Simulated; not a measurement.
How long does r²SCAN take for BSi2H3O?

BSi2H3O (SMILES B[Si][SiH]=O) has 7 atoms, and is taken here as neutral and with spin multiplicity 1. A run at the r²SCAN-D4/def2-SVP level (79 basis functions) needed 1.3 s, on 2 threads of an Arm Neoverse V1. Every run below took under ten seconds.

Neighbour distances include: Si–Si 2.25 Å, Si–O 1.51 Å, B–Si 1.85 Å, Si–H 1.47 Å. Single points, run with an electronic-structure code. Each run used 2 threads of an Arm Neoverse V1.

Method     Basis                    Energy (hartree)  Wall time  Notes
r²SCAN-D4  def2-SVP (79 functions)  −680.37785        1.3 s      no search from other starts
HF         STO-3G (31 functions)    −670.94888        0.12 s

No cost ratio is given, since the runs differ in settings.

The r²SCAN-D4/def2-SVP run was launched with:
    dft run input.yaml --threads 2 --pin off --max-ram 4350MiB --events-out events.jsonl --progress --plain --runs-dir runs

Times are wall-clock times, each measured once on a host shared with other jobs, which makes it rough. The times of the program are those of a development build of December 2026. Unless noted, its times include a search for a lower state from other starts. Results belong to these settings; their convergence is not shown here.
